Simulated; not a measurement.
# Timings for GaGeH5Te: SVWN5 and r²SCAN50

GaGeH5Te has 8 atoms, and is taken here with a charge of −1 and with spin multiplicity 2. A run at the r²SCAN50-D3(BJ)/def2-mTZVP level (123 basis functions) needed 21 s, on 4 threads of an Arm Neoverse V1.

Neighbour distances include: Ge–Te 2.59 Å, Ga–Ge 2.53 Å, Te–H 1.58 Å, Ge–H 1.41 to 1.66 Å. The geometry need not be a minimum. Single point with forces, run with an electronic-structure code. Settings: def2-mTZVP (123 functions); unrestricted; density fitting; core potential. r²SCAN50-D3(BJ) took 21 s on 4 threads of an Arm Neoverse V1. Result: energy −4272.83297 hartree.

Another geometry was used too. Neighbour distances include: Ge–Te 2.70 Å, Ga–Ge 2.57 Å, Te–H 1.74 Å, Ge–H 1.62 Å. The geometry need not be a minimum. Single point, computed with an electronic-structure code. Settings: def2-SVP (115 functions); unrestricted; core potential. SVWN5 took 4.4 s on 4 threads of an Arm Neoverse V1. Result: energy −4265.78204 hartree.

The r²SCAN50-D3(BJ)/def2-mTZVP run was launched with `dft run in.yaml --threads 4 --pin off --events-out ev --progress --plain --max-ram 10444MiB`.

Each time is the wall time of a single run on a shared host, where other jobs can slow it. The times of the program are those of a development build of December 2026. Unless noted, its times include a search for a lower state from other starts. The results hold for the settings shown, and need not be converged.
